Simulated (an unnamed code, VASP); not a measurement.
How long does r²SCAN take for OsH2?

The system is a crystal of composition OsH2. A run at the r²SCAN level (3 atoms, 8×8×8 k mesh) needed 69 s in VASP, with 1 MPI rank on an AMD EPYC 7R13 (Zen 3).

Starting cell: 3 atoms, space group R-3m, edges of 3.241 Å, angles of 69.5°, 9.62 Å³ per atom. Relaxation of cell and atoms, computed with the unnamed code. Settings: plane waves to 420 eV with PAW; a 6×6×6 k mesh; no spin polarisation; PBE. Result: relaxed volume 6.98 Å³/atom, no gap.

Another cell: 3 atoms, space group Fm-3m, edges of 3.740 Å, angles of 60°, 12.33 Å³ per atom. Single point with fields on a grid, computed with VASP 6.6.1. Settings: plane waves to 660 eV with PAW (H, Os); an 8×8×8 k mesh; no spin polarisation. r²SCAN took 69 s with 1 MPI rank on an AMD EPYC 7R13 (Zen 3). Result: no gap, pressure −39.2 GPa.

The time of r²SCAN includes a first step with PBE, which took 14 s. A busy host probably lengthened the run of r²SCAN.

Each step of the r²SCAN run was launched with:
    mpirun -np 1 vasp_std > vasp.out

Each time is the wall time of a single run on a host shared with other jobs, which makes it rough. The results hold for the settings shown, and need not be converged.
